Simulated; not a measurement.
# Timings for C6H7BO: MP2 and CCSD(T)

C6H7BO (SMILES C=CC1=CC=CB1O) has 15 atoms, and is taken here as neutral and with spin multiplicity 3, which need not be its ground state. A run at the CCSD(T)/def2-SVP level (147 basis functions) took 7.7 min, on 2 threads of an Intel Xeon at 2.5 GHz (Skylake/Cascade Lake). Every run below took under ten minutes.

Neighbour distances include: B–O 1.37 Å, C–C 1.38 to 1.47 Å, B–C 1.55 to 1.58 Å, O–H 0.96 Å. Single points, computed with an electronic-structure code. Settings: unrestricted. Hardware for each run: 2 threads of an Intel Xeon at 2.5 GHz (Skylake/Cascade Lake).

| Method | Basis | Energy (hartree) | Correlation energy (hartree) | Wall time | Notes |
| --- | --- | --- | --- | --- | --- |
| MP2 | def2-TZVPP (346 functions) | −332.15854 | −1.21285 | 76 s | 8 frozen orbitals |
| CCSD(T) | def2-SVP (147 functions) | −331.68163 | −1.10471 | 7.7 min | 8 frozen orbitals |

No cost ratio is given, since the runs differ in settings. ⟨S²⟩ of the unrestricted determinant reaches 2.29, against 2.00 for a pure spin state.

The CCSD(T)/def2-SVP run was launched with `dft run input.yaml --threads 2 --pin off --max-ram 5220MiB --events-out events.jsonl --progress --plain --runs-dir runs`.

Times are wall-clock times, each measured once on a host shared with other jobs, which makes it rough. The times of the program are those of a development build of December 2026. Unless noted, its times include a search for a lower state from other starts. The results hold for the settings shown, and need not be converged.
